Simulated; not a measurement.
# Pb2S: results and run times by method

Pb2S has 3 atoms, and is taken here as neutral and with spin multiplicity 1. A run at the PBE0-D4/def2-TZVP level (137 basis functions) took 1.6 s, on 4 threads of an Arm Neoverse V1, building on an earlier run.

Neighbour distances: Pb–Pb 3.38 Å, Pb–S 2.52 Å. Single points, run with an electronic-structure code. Settings: def2-TZVP (137 functions); no search from other starts; core potential; started from an earlier run. Hardware for each run: 4 threads of an Arm Neoverse V1.
- PBE-D4: 1.2 s; energy −783.93612 hartree, HOMO–LUMO gap 0.72 eV
- r²SCAN-D4: 3.2 s; energy −784.18356 hartree, HOMO–LUMO gap 0.99 eV
- PBE0-D4: 1.6 s; energy −783.89440 hartree, HOMO–LUMO gap 2.08 eV

No ratio to PBE-D4 is drawn for r²SCAN-D4 or PBE0-D4, because of a start from an earlier run.

The PBE0-D4 run was launched with `dft run in.yaml --threads 4 --pin off --events-out ev --progress --plain --max-ram 3916MiB`.

Each time is the wall time of a single run on a host shared with other jobs, which makes it rough. The program was a development build of December 2026, and later builds may differ in speed. Results belong to these settings; their convergence is not shown here.
